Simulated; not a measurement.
# C4H3F3N2 at 3 levels of theory: results, times and hardware

C4H3F3N2 (SMILES FC(F)(F)c1cn[nH]c1) has 12 atoms, and is taken here as neutral and with spin multiplicity 1. A run at the CCSD(T)/def2-SVP level (141 basis functions) took 71 s, on 4 threads of an Arm Neoverse N1. Every run below took under five minutes.

Neighbour distances include: C–F 1.34 to 1.35 Å, N–N 1.34 Å, C–N 1.33 to 1.35 Å, C–C 1.39 to 1.49 Å. Single points, computed with an electronic-structure code. Each one ran with 4 threads of an Arm Neoverse N1.
- MP2 (def2-TZVPP, 321 functions; 9 frozen orbitals): 14 s; energy −562.41695 hartree, correlation energy −1.77119 hartree
- CCSD(T) (def2-SVP, 141 functions; 9 frozen orbitals): 71 s; energy −561.44186 hartree, correlation energy −1.46596 hartree

No cost ratio is given, since the runs differ in settings.

Another geometry was used too. Neighbour distances include: C–F 1.34 to 1.35 Å, N–N 1.33 Å, C–N 1.31 to 1.34 Å, C–C 1.38 to 1.48 Å. Single point, run with an electronic-structure code. Settings: def2-SVP (141 functions); no search from other starts. r²SCAN-D4 took 3.6 s on 4 threads of an Arm Neoverse N1. Result: energy −562.56380 hartree.

The CCSD(T)/def2-SVP run was launched with `dft run input.yaml --threads 4 --pin off --max-ram 7830MiB --events-out events.jsonl --progress --plain --runs-dir runs`.

Each time is the wall time of a single run on a host shared with other jobs, which makes it rough. The program was a development build of December 2026, and later builds may differ in speed. Unless noted, its times include a search for a lower state from other starts. The results hold for the settings shown, and need not be converged.
